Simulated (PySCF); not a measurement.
# C17H14B: results and run times by method

C17H14B (SMILES c1cccc2[b-]3ccccc3ccccc-2cc1) has 32 atoms, and is taken here with a charge of −1 and with spin multiplicity 1. An NMR calculation at the PBE0/pcSseg-1 level (376 basis functions) took 59 s in PySCF, on 1 thread of an Intel Xeon 6975P-C (Granite Rapids). Every run below took under five minutes.

Neighbour distances: C–C 1.33 to 1.48 Å, B–C 1.51 to 1.58 Å, C–H 1.09 Å. NMR calculations, run with PySCF 2.14.0 (with in-house routines). Settings: density fitting.

| Method | Basis | Mean C shielding (ppm) | Mean H shielding (ppm) | HOMO–LUMO gap (eV) | Wall time | Hardware |
| --- | --- | --- | --- | --- | --- | --- |
| OPBE | pcseg-1 (322 functions) | 62.9 | 25.65 | 1.78 | 52 s | 1 thread, Arm Neoverse N1 |
| PBE0 | pcSseg-1 (376 functions) | 47.3 | 25.54 | 3.16 | 59 s | 1 thread, Intel Xeon 6975P-C (Granite Rapids) |

No cost ratio is given, since the runs differ in hardware and settings.

Times are wall-clock times, each measured once on a host shared with other jobs, which makes it rough. The results hold for the settings shown, and need not be converged.
